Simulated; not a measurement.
# What HF and r²SCAN cost for C3H2MgO

C3H2MgO (SMILES O=c1c[c]1[MgH]) has 7 atoms, and is taken here as neutral and with spin multiplicity 1. A run at the r²SCAN-D4/def2-SVP level (84 basis functions) needed 1.5 s, on 1 thread of an Intel Xeon Platinum 8488C (Sapphire Rapids).

Neighbour distances include: Mg–C 2.09 Å, C–O 1.20 Å, C–C 1.37 to 1.45 Å, Mg–H 1.62 Å. Single points, computed with an electronic-structure code. Hardware for each run: 1 thread of an Intel Xeon Platinum 8488C (Sapphire Rapids).

| Method | Basis | Energy (hartree) | Wall time | Notes |
| --- | --- | --- | --- | --- |
| r²SCAN-D4 | def2-SVP (84 functions) | −390.37138 | 1.5 s | no search from other starts |
| HF | STO-3G (31 functions) | −384.19052 | 0.16 s |  |

No cost ratio is given, since the runs differ in settings.

The r²SCAN-D4/def2-SVP run was launched with `dft run input.yaml --threads 1 --pin off --max-ram 2610MiB --events-out events.jsonl --progress --plain --runs-dir runs`.

Each time is the wall time of a single run on a shared host, where other jobs can slow it. The program was a development build of December 2026, and later builds may differ in speed. Unless noted, its times include a search for a lower state from other starts. The results hold for the settings shown, and need not be converged.
